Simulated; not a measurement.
# What PBE and HSE06 cost for Ti23O48

The system is a supercell of composition Ti23O48. A run at the HSE06 level (71 atoms, 1×1×1 shifted k mesh) finished in 53 s, on one NVIDIA H100 GPU and 4 threads of an AMD EPYC 7R13 (Zen 3). Every run below took under a minute.

Cell: 71 atoms, edges of 9.183, 9.183 and 8.817 Å, angles of 90°, 10.47 Å³ per atom. Single points with forces, populations and analysis of states, run with an electronic-structure code. Settings: a 1×1×1 shifted k mesh; no spin polarisation; symmetry off. Each run used one NVIDIA H100 GPU and 4 threads of an AMD EPYC 7R13 (Zen 3).

| Method | Basis | Gap (eV) | Largest force (eV/Å) | Wall time |
| --- | --- | --- | --- | --- |
| PBE | PAW, 420 eV | 0.07 | 0.319 | 4.7 s |
| r²SCAN | PAW, 500 eV | 0.09 | 0.221 | 9.0 s |
| HSE06 | PAW, 420 eV | 0.41 | 1.239 | 53 s |
| PBE0 | PAW, 420 eV | 1.07 | 1.363 | 49 s |

No ratio to PBE is drawn for r²SCAN, HSE06 or PBE0, because of different settings or a GPU on a shared host. From PBE to HSE06 the gap goes from 0.07 to 0.41 eV. At one k point in this cell, the results of HSE06 and PBE0 may be off.

The HSE06 run was launched with `dft run in.yaml --threads 4 --pin off --max-ram 61750MiB --runs-dir r --events-out ev --progress --plain --backend cuda --devices 0, --max-vram 37GiB`.

Times are wall-clock times, each measured once on a host shared with other jobs, which makes it rough. Other jobs may have used the GPU too. The program was a development build of December 2026, and later builds may differ in speed. Gaps lie between the cell's highest filled and lowest empty level on the k mesh. The 1×1×1 mesh is coarse, and a denser one would cost more. The results hold for the settings shown, and need not be converged.
